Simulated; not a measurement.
# How long does CCSD(T) take for C4H9?

C4H9 (SMILES C[CH+]CC) has 13 atoms, and is taken here with a charge of +1 and with spin multiplicity 1. A run at the CCSD(T)/def2-SVP level (101 basis functions) took 15 s, on 1 thread of an Arm Neoverse V1. Every run below took under a minute.

Neighbour distances: C–C 1.43 to 1.62 Å, C–H 1.09 to 1.11 Å. Single points, computed with an electronic-structure code. Each one ran with 1 thread of an Arm Neoverse V1.
- PBE0 (def2-TZVPD, 229 functions; also forces): 13 s; energy −157.38007 hartree, HOMO–LUMO gap 7.04 eV
- MP2 (def2-TZVPP, 250 functions; 4 frozen orbitals): 12 s; energy −157.14529 hartree, correlation energy −0.66413 hartree
- CCSD(T) (def2-SVP, 101 functions; 4 frozen orbitals): 15 s; energy −156.92944 hartree, correlation energy −0.62360 hartree

No ratio to PBE0/def2-TZVPD is drawn for MP2/def2-TZVPP or CCSD(T)/def2-SVP, since the runs differ in settings.

Another geometry was used too. Neighbour distances: C–C 1.43 to 1.52 Å, C–H 1.09 to 1.11 Å. Single point, run with an electronic-structure code. Settings: def2-SVP (101 functions); no search from other starts. r²SCAN-D4 took 3.0 s on 1 thread of an Arm Neoverse V1. Result: energy −157.30118 hartree.

The CCSD(T)/def2-SVP run was launched with `dft run input.yaml --threads 1 --pin off --max-ram 2610MiB --events-out events.jsonl --progress --plain --runs-dir runs`.

Times are wall-clock times, each measured once on a host shared with other jobs, which makes it rough. The times of the program are those of a development build of December 2026. Unless noted, its times include a search for a lower state from other starts. Results belong to these settings; their convergence is not shown here.
